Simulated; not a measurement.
Timings for C9Si: PBE, PBE0 and more

C9Si has 10 atoms, and is taken here as neutral and with spin multiplicity 3, which need not be its ground state. A run at the PBE0-D4/def2-TZVP level (316 basis functions) needed 34 s, on 4 threads of an Arm Neoverse V1. Every run below took under a minute.

Neighbour distances: Si–C 1.83 Å, C–C 1.29 to 1.48 Å. Single points, computed with an electronic-structure code. Settings: def2-TZVP (316 functions); unrestricted; no search from other starts. Each run used 4 threads of an Arm Neoverse V1.

Method     Energy (hartree)  Wall time  Notes
PBE-D4     −631.60499        8.5 s      started from an earlier run
r²SCAN-D4  −631.93113        19 s       started from an earlier run
PBE0-D4    −631.60657        34 s

No ratio to PBE-D4 is drawn for r²SCAN-D4 or PBE0-D4, because of different settings or a start from an earlier run.

The PBE0-D4 run was launched with:
    dft run in.yaml --threads 4 --pin off --events-out ev --progress --plain --max-ram 4787MiB

Times are wall-clock times, each measured once on a host shared with other jobs, which makes it rough. The times of the program are those of a development build of December 2026. The results hold for the settings shown, and need not be converged.
